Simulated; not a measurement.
# The cost of calculations on NaGePNH5

NaGePNH5 has 9 atoms, and is taken here as neutral and with spin multiplicity 1. A run at the r²SCAN-D4/def2-SVP level (104 basis functions) needed 3.9 s, on 2 threads of an Intel Xeon at 2.5 GHz (Skylake/Cascade Lake).

Neighbour distances include: Ge–P 2.40 Å, Na–Ge 3.53 Å, Ge–N 1.82 Å, Na–P 2.83 Å. Single points, run with an electronic-structure code. Hardware for each run: 2 threads of an Intel Xeon at 2.5 GHz (Skylake/Cascade Lake).
- r²SCAN-D4 (def2-SVP, 104 functions; no search from other starts): 3.9 s; energy −2637.81819 hartree
- HF (STO-3G, 46 functions): 0.64 s; energy −2605.07609 hartree

No cost ratio is given, since the runs differ in settings.

The r²SCAN-D4/def2-SVP run was launched with `dft run input.yaml --threads 2 --pin off --max-ram 4350MiB --events-out events.jsonl --progress --plain --runs-dir runs`.

Each time is the wall time of a single run on a shared host, where other jobs can slow it. The program was a development build of December 2026, and later builds may differ in speed. Unless noted, its times include a search for a lower state from other starts. The results hold for the settings shown, and need not be converged.
